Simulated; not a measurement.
# Pb31BiSe32: results and run times by method

The system is a supercell of composition Pb31BiSe32 with a charge of +3 per cell. A run at the HSE06 level (64 atoms, 1×1×1 shifted k mesh) took 3.6 min, on one NVIDIA GB200 GPU and 8 threads of an Arm Neoverse V2. Every run below took under five minutes.

Cell: 64 atoms, edges of 12.200 Å, angles of 90°, 28.37 Å³ per atom. Single point with forces, populations and analysis of states, run with an electronic-structure code. Settings: plane waves to 420 eV with PAW; a 1×1×1 shifted k mesh; spin-polarised; symmetry off. HSE06 took 3.6 min on one NVIDIA GB200 GPU and 8 threads of an Arm Neoverse V2. Result: largest force 0.055 eV/Å.

At one k point in this cell, the results of HSE06 may be off.

Starting cell: 64 atoms, edges of 12.200 Å, angles of 90°, 28.37 Å³ per atom. Its atoms' positions may differ from those above. Relaxation of the atoms, run with an electronic-structure code. Further output: populations. Settings: plane waves to 420 eV with PAW; a 1×1×1 shifted k mesh; no spin polarisation; symmetry off. PBEsol took 5.3 s on one NVIDIA GB200 GPU and 8 threads of an Arm Neoverse V2. Result: no gap.

The HSE06 run was launched with `dft run in.yaml --threads 8 --pin off --max-ram 118750MiB --runs-dir r --events-out ev --progress --plain --backend cuda --devices 0, --max-vram 170GiB`.

Each time is the wall time of a single run on a host shared with other jobs, which makes it rough. Other jobs may have used the GPU too. The times of the program are those of a development build of December 2026. With spin, its times can include a search for a lower state. The 1×1×1 mesh is coarse, and a denser one would cost more. The results hold for the settings shown, and need not be converged.
